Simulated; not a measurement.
# How long does CCSD(T) take for BSiH6S?

BSiH6S (SMILES B[SH+][SiH3]) has 9 atoms, and is taken here with a charge of +1 and with spin multiplicity 1. A run at the CCSD(T)/def2-TZVPP level (199 basis functions) finished in 43 s, on 2 threads of an Arm Neoverse V1. Every run below took under a minute.

Neighbour distances include: Si–S 2.28 Å, B–S 1.85 Å, S–H 1.35 Å, Si–H 1.47 Å. Single points, run with an electronic-structure code. Settings: def2-TZVPP (199 functions). Hardware for each run: 2 threads of an Arm Neoverse V1.

| Method | Energy (hartree) | Correlation energy (hartree) | HOMO–LUMO gap (eV) | Wall time | Notes |
| --- | --- | --- | --- | --- | --- |
| PBE-D4 | −715.51212 | – | – | 2.4 s |  |
| r²SCAN-D4 | −715.81151 | – | – | 5.5 s |  |
| B3LYP-D4 | −715.94758 | – | – | 3.0 s |  |
| PBE0-D4 | −715.58730 | – | 7.39 | 3.0 s |  |
| ωB97M-V | −715.81090 | – | – | 9.5 s |  |
| CCSD(T) | −714.89350 | −0.46975 | – | 43 s | 11 frozen orbitals |

With matching settings and hardware, r²SCAN-D4 took about 2.3 times as long as PBE-D4, ωB97M-V about 4.0 times and CCSD(T) about 18 times.

The CCSD(T) run was launched with `dft run in.yaml --threads 2 --pin off --events-out ev --progress --plain --max-ram 4352MiB`.

Each time is the wall time of a single run on a shared host, where other jobs can slow it. The program was a development build of December 2026, and later builds may differ in speed. Unless noted, its times include a search for a lower state from other starts. The results hold for the settings shown, and need not be converged.
